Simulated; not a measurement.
# AlSiH4Br: results and run times by method

AlSiH4Br (SMILES [SiH3][AlH][Br]) has 7 atoms, and is taken here as neutral and with spin multiplicity 1. A run at the CCSD(T)/def2-TZVPP level (188 basis functions) took 48 s, on 2 threads of an AMD EPYC 7B13 (Zen 3). Every run below took under a minute.

Neighbour distances: Al–Br 2.26 Å, Al–Si 2.45 Å, Si–H 1.49 Å, Al–H 1.58 Å. Single points, run with an electronic-structure code. Each run used 2 threads of an AMD EPYC 7B13 (Zen 3).

| Method | Basis | Energy (hartree) | Correlation energy (hartree) | HOMO–LUMO gap (eV) | Dipole (D) | Wall time | Notes |
| --- | --- | --- | --- | --- | --- | --- | --- |
| LDA | def2-TZVPP (188 functions) | −3102.73466 | – | 3.65 | – | 1.2 s |  |
| BLYP-D4 | def2-TZVPP (188 functions) | −3108.57661 | – | 3.79 | – | 2.1 s |  |
| B97M-V | def2-TZVPP (188 functions) | −3107.95720 | – | 4.19 | – | 7.5 s |  |
| r²SCAN | def2-TZVPP (188 functions) | −3108.47808 | – | – | 1.19 | 4.1 s | also forces |
| CAM-B3LYP-D4 | def2-TZVPP (188 functions) | −3108.68759 | – | 7.86 | – | 4.2 s |  |
| HSE06-D4 | def2-TZVPP (188 functions) | −3108.00711 | – | 4.86 | – | 3.9 s |  |
| PBE0-D4 | def2-TZVPP (188 functions) | −3108.01604 | – | 5.62 | – | 2.9 s |  |
| PBE-QIDH | def2-TZVPP (188 functions) | −3107.52893 | – | – | – | 5.5 s | 19 frozen orbitals |
| MP2 | def2-QZVPP (349 functions) | −3106.55109 | −0.81103 | – | – | 16 s | 19 frozen orbitals |
| RPA@PBE | def2-TZVPP (188 functions) | −3106.45935 | −0.83128 | – | – | 4.3 s | 19 frozen orbitals |
| CCSD(T) | def2-TZVPP (188 functions) | −3106.21135 | −0.53648 | – | – | 48 s | 19 frozen orbitals |

With matching settings and hardware, PBE-QIDH/def2-TZVPP took about 4.6 times as long as LDA/def2-TZVPP, RPA@PBE/def2-TZVPP about 3.6 times and CCSD(T)/def2-TZVPP about 40 times. No ratio to LDA/def2-TZVPP is drawn for r²SCAN/def2-TZVPP or MP2/def2-QZVPP, since the runs differ in settings.

The CCSD(T)/def2-TZVPP run was launched with `dft run in.yaml --threads 2 --pin off --events-out ev --progress --plain --max-ram 4352MiB`.

Each time is the wall time of a single run on a shared host, where other jobs can slow it. The times of the program are those of a development build of December 2026. Unless noted, its times include a search for a lower state from other starts. Results belong to these settings; their convergence is not shown here.
